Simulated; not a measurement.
# How long does CCSD(T) take for CH4BSi?

CH4BSi has 7 atoms, and is taken here as neutral and with spin multiplicity 2. A run at the CCSD(T)/def2-TZVPP level (160 basis functions) needed 56 s, on 2 threads of an Arm Neoverse V1. Every run below took under a minute.

Neighbour distances include: Si–C 1.73 Å, B–C 1.50 Å, Si–H 1.50 Å, C–H 1.08 Å. Single points, run with an electronic-structure code. Settings: def2-TZVPP (160 functions); unrestricted. Each run used 2 threads of an Arm Neoverse V1.

| Method | Energy (hartree) | Correlation energy (hartree) | Wall time | Notes |
| --- | --- | --- | --- | --- |
| PBE-D4 | −354.53001 | – | 2.4 s |  |
| r²SCAN-D4 | −354.70628 | – | 6.5 s |  |
| B3LYP-D4 | −354.81446 | – | 3.4 s |  |
| PBE0-D4 | −354.56713 | – | 3.6 s |  |
| ωB97M-V | −354.71089 | – | 12 s |  |
| CCSD(T) | −354.16313 | −0.41811 | 56 s | 7 frozen orbitals |

No ratio to PBE-D4 is drawn for the higher levels, because of different settings or searches for a lower state.

The CCSD(T) run was launched with `dft run in.yaml --threads 2 --pin off --events-out ev --progress --plain --max-ram 4352MiB`.

Each time is the wall time of a single run on a host shared with other jobs, which makes it rough. The program was a development build of December 2026, and later builds may differ in speed. Unless noted, its times include a search for a lower state from other starts. The results hold for the settings shown, and need not be converged.
